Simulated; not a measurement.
# What PBE and r²SCAN cost for Mn3BSi

The system is a crystal of composition Mn3BSi. A run at the r²SCAN level (5 atoms, 10×10×10 k mesh) finished in 32 s, on 1 thread of an Intel Xeon at 2.5 GHz (Skylake/Cascade Lake). Every run below took under a minute.

Cell: 5 atoms, space group Pm-3m, edges of 3.806 Å, angles of 90°, 11.03 Å³ per atom. Single points with forces and stress, run with an electronic-structure code. Settings: a 10×10×10 k mesh; no spin polarisation. Each run used 1 thread of an Intel Xeon at 2.5 GHz (Skylake/Cascade Lake).

| Method | Basis | Gap (eV) | Pressure (GPa) | Wall time | Notes |
| --- | --- | --- | --- | --- | --- |
| PBE | PAW, 420 eV | none | −4.6 | 19 s |  |
| r²SCAN | PAW, 500 eV | none | −9.6 | 32 s | also fields on a grid |

No cost ratio is given, since the runs differ in settings. A busy host probably lengthened the run of PBE.

The r²SCAN run was launched with `dft run input.yaml --threads 1 --pin off --max-ram 2560MiB --backend cpu --events-out ev --progress --plain --runs-dir out`.

Each time is the wall time of a single run on a shared host, where other jobs can slow it. The times of the program are those of a development build of December 2026. The results hold for the settings shown, and need not be converged.
